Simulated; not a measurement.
The cost of calculations on InSi2HCl2

InSi2HCl2 (SMILES [SiH]#[Si-](Cl)[In+][Cl]) has 6 atoms, and is taken here as neutral and with spin multiplicity 1. A run at the r²SCAN-D4/def2-SVP level (103 basis functions) finished in 8.7 s, on 1 thread of an AMD EPYC (Zen 3). Every run below took under ten seconds.

Neighbour distances include: In–Cl 2.55 Å, In–Si 2.96 Å, Si–Cl 2.10 Å, Si–Si 2.32 Å. Single points, computed with an electronic-structure code. Each one ran with 1 thread of an AMD EPYC (Zen 3).

Method     Basis                     Energy (hartree)  HOMO–LUMO gap (eV)  Wall time  Notes
r²SCAN-D4  def2-SVP (103 functions)  −1689.65153       0.88                8.7 s      no search from other starts; core potential
HF         STO-3G (64 functions)     −7163.83181       –                   4.2 s

No cost ratio is given, since the runs differ in settings.

The r²SCAN-D4/def2-SVP run was launched with:
    dft run input.yaml --threads 1 --pin off --max-ram 2610MiB --events-out events.jsonl --progress --plain --runs-dir runs

Times are wall-clock times, each measured once on a host shared with other jobs, which makes it rough. The program was a development build of December 2026, and later builds may differ in speed. Unless noted, its times include a search for a lower state from other starts. Results belong to these settings; their convergence is not shown here.
